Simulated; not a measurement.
# BGe2HOCl: results and run times by method

BGe2HOCl has 6 atoms, and is taken here with a charge of +1 and with spin multiplicity 1. A run at the r²SCAN-D4/def2-SVP level (115 basis functions) finished in 2.7 s, on 2 threads of an Arm Neoverse V2. Every run below took under ten seconds.

Neighbour distances: Ge–O 1.68 to 1.89 Å, B–Cl 1.54 Å, Ge–H 1.63 Å. No bond of normal length joins BCl and Ge2HO, which come within 2.68 Å. Single points, run with an electronic-structure code. Hardware for each run: 2 threads of an Arm Neoverse V2.
- r²SCAN-D4 (def2-SVP, 115 functions; no search from other starts): 2.7 s; energy −4713.74248 hartree, HOMO–LUMO gap 2.25 eV
- HF (STO-3G, 56 functions): 0.46 s; energy −4656.61206 hartree

No ratio is drawn from the two times, since the runs differ in settings.

The r²SCAN-D4/def2-SVP run was launched with `dft run input.yaml --threads 2 --pin off --max-ram 4350MiB --events-out events.jsonl --progress --plain --runs-dir runs`.

Times are wall-clock times, each measured once on a shared host, where other jobs can slow it. The times of the program are those of a development build of December 2026. Unless noted, its times include a search for a lower state from other starts. Results belong to these settings; their convergence is not shown here.
